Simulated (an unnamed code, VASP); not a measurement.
# The cost of calculations on MgScAlO4

The system is a crystal of composition MgScAlO4. A run at the HSE06 level (7 atoms, 6×6×6 k mesh) took 5.3 min in the unnamed code, on 4 threads of an Intel Xeon at 2.7 GHz.

Cell: 7 atoms, space group R3m, edges of 8.481 Å, angles of 22°, 10.75 Å³ per atom. Single points with forces, stress and bands on a path, computed with the unnamed code. Settings: no spin polarisation. Each one ran with 4 threads of an Intel Xeon at 2.7 GHz.

| Method | Basis | k mesh | Gap (eV) | Pressure (GPa) | Largest force (eV/Å) | Wall time | Notes |
| --- | --- | --- | --- | --- | --- | --- | --- |
| PBE | PAW, 420 eV | 10×10×10 | 4.42 | 4.7 | 0.111 | 12 s | also fields on a grid |
| r²SCAN | PAW, 500 eV | 10×10×10 | 5.08 | 0.0 | 0.005 | 15 s |  |
| HSE06 | PAW, 420 eV | 6×6×6 | 6.12 | −0.4 | 0.089 | 5.3 min |  |
| PBE0 | PAW, 420 eV | 6×6×6 | 6.85 | −0.4 | 0.092 | 5.9 min |  |

No ratio to PBE is drawn for r²SCAN, HSE06 or PBE0, since the runs differ in settings.

The starting cell is the same as above. Relaxation of cell and atoms, run with the unnamed code. Settings: plane waves to 500 eV with PAW; a 9×9×9 k mesh; no spin polarisation. r²SCAN took 37 s on 4 threads of an Arm Neoverse V2. Result: relaxed volume 10.75 Å³/atom, gap 5.11 eV.

Another cell: 7 atoms, space group R3m, edges of 8.567 Å, angles of 22°, 11.05 Å³ per atom. Single points with forces and stress, run with VASP 6.6.1. Settings: no spin polarisation.

| Method | Basis | k mesh | Gap (eV) | Pressure (GPa) | Largest force (eV/Å) | Hardware | Notes |
| --- | --- | --- | --- | --- | --- | --- | --- |
| PBEsol | PAW (Al, Mg, O, Sc_sv), 600 eV | 12×12×12 | 4.10 | −4.5 | 0.145 | 1 MPI rank, AMD EPYC (Zen 5) | also fields on a grid |
| r²SCAN | PAW (Al, Mg_sv, O, Sc_sv), 920 eV | 6×6×6 | 4.96 | −4.0 | 0.109 | 1 MPI rank, AMD EPYC 9R45 (Zen 5) |  |
| HSE06 | PAW (Al, Mg, O, Sc_sv), 450 eV | 4×4×4 | 5.93 | – | 0.079 | 8 MPI ranks, Intel Xeon Platinum 8488C (Sapphire Rapids) | PRECFOCK = Fast |

The HSE06 (unnamed code) run was launched with `dft run input.yaml --threads 4 --pin off --max-ram 9216MiB --backend cpu --events-out ev --progress --plain --runs-dir out`.

Times are wall-clock times, each measured once on a shared host, where other jobs can slow it. The times of the unnamed code are those of a development build of December 2026. Gaps are read on the k mesh, which can miss the band edges. The results hold for the settings shown, and need not be converged.
